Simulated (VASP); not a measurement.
# RhO2 at 2 levels of theory: results, times and hardware

The system is a crystal of composition RhO2. A run at the r²SCAN level (3 atoms, 12×12×12 k mesh) took 3.0 min in VASP, with 1 MPI rank on an AMD EPYC (Zen 5).

Cell: 3 atoms, space group Fm-3m, edges of 3.449 Å, angles of 60°, 9.67 Å³ per atom. Single points, run with VASP 6.6.1. Settings: no spin polarisation. Hardware for each run: 1 MPI rank on an AMD EPYC (Zen 5).

| Method | Basis | k mesh | Gap (eV) | Pressure (GPa) | Wall time |
| --- | --- | --- | --- | --- | --- |
| PBE | PAW (O, Rh_pv), 600 eV | 38×38×38 | none | 5.2 | 10 min |
| r²SCAN | PAW (O, Rh_pv), 660 eV | 12×12×12 | none | −1.2 | 3.0 min |

No cost ratio is given, since the runs differ in settings. The time of r²SCAN includes a first step with PBE, which took 49 s.

Each step of the r²SCAN run was launched with `mpirun -np 1 vasp_std > vasp.out`.

Times are wall-clock times, each measured once on a shared host, where other jobs can slow it. The results hold for the settings shown, and need not be converged.
